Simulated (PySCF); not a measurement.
# The cost of calculations on C4H9S

C4H9S (SMILES CC(C)(C)[S-]) has 14 atoms, and is taken here with a charge of −1 and with spin multiplicity 1. A run at the PBE0/def2-SVP level (119 basis functions) took 2.4 min in PySCF, on 1 thread of an Intel Xeon at 2.5 GHz (Skylake/Cascade Lake). Every run below took under five minutes.

Neighbour distances: C–S 1.82 Å, C–C 1.53 Å, C–H 1.09 to 1.10 Å. Single points with forces, computed with PySCF 2.14.0. Each run used 1 thread of an Intel Xeon at 2.5 GHz (Skylake/Cascade Lake).
- PBE (cc-pVDZ, 119 functions): 1.8 min; energy −555.65503 hartree, HOMO–LUMO gap 3.31 eV
- HF (def2-SVP, 119 functions): 45 s; energy −553.99585 hartree, HOMO–LUMO gap 10.51 eV
- B3LYP (6-31G*, 97 functions; Cartesian functions): 1.7 min; energy −556.05916 hartree, HOMO–LUMO gap 5.64 eV
- PBE0 (def2-SVP, 119 functions): 2.4 min; energy −555.47820 hartree, HOMO–LUMO gap 4.99 eV

With matching settings and hardware, PBE0/def2-SVP took about 3.1 times as long as HF/def2-SVP. No ratio to HF/def2-SVP is drawn for B3LYP/6-31G*, since the runs differ in settings. The highest filled level lies above zero in at least one run, where the extra charge is then held only by the finite basis.

The PBE0/def2-SVP run was launched with `OMP_NUM_THREADS=1 python run.py`.

Each time is the wall time of a single run on a shared host, where other jobs can slow it. Results belong to these settings; their convergence is not shown here.
